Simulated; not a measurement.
# GaAlSi2H3Cl: results and run times by method

GaAlSi2H3Cl (SMILES [Cl][Al]1[SiH]=[SiH][GaH]1) has 8 atoms, and is taken here as neutral and with spin multiplicity 3, which need not be its ground state. A run at the PBE0/def2-TZVPD level (256 basis functions) finished in 90 s, on 2 threads of an Intel Xeon Platinum 8259CL (Cascade Lake).

Neighbour distances include: Ga–Si 2.41 Å, Ga–Al 2.50 Å, Al–Cl 2.13 Å, Si–Si 2.22 Å. Single point, run with an electronic-structure code. Settings: def2-TZVPD (256 functions); unrestricted. PBE0 took 90 s on 2 threads of an Intel Xeon Platinum 8259CL (Cascade Lake). Result: energy −3207.53363 hartree.

Another geometry was used too. Neighbour distances include: Ga–Si 2.37 Å, Ga–Al 2.47 Å, Al–Cl 2.12 Å, Si–Si 2.21 Å. Single point, run with an electronic-structure code. Settings: def2-SVP (119 functions); unrestricted; no search from other starts. r²SCAN-D4 took 8.1 s on 2 threads of an Intel Xeon Platinum 8259CL (Cascade Lake). Result: energy −3207.49506 hartree.

The PBE0/def2-TZVPD run was launched with `dft run input.yaml --threads 2 --pin off --max-ram 4350MiB --events-out events.jsonl --progress --plain --runs-dir runs`.

Each time is the wall time of a single run on a host shared with other jobs, which makes it rough. The times of the program are those of a development build of December 2026. Unless noted, its times include a search for a lower state from other starts. The results hold for the settings shown, and need not be converged.
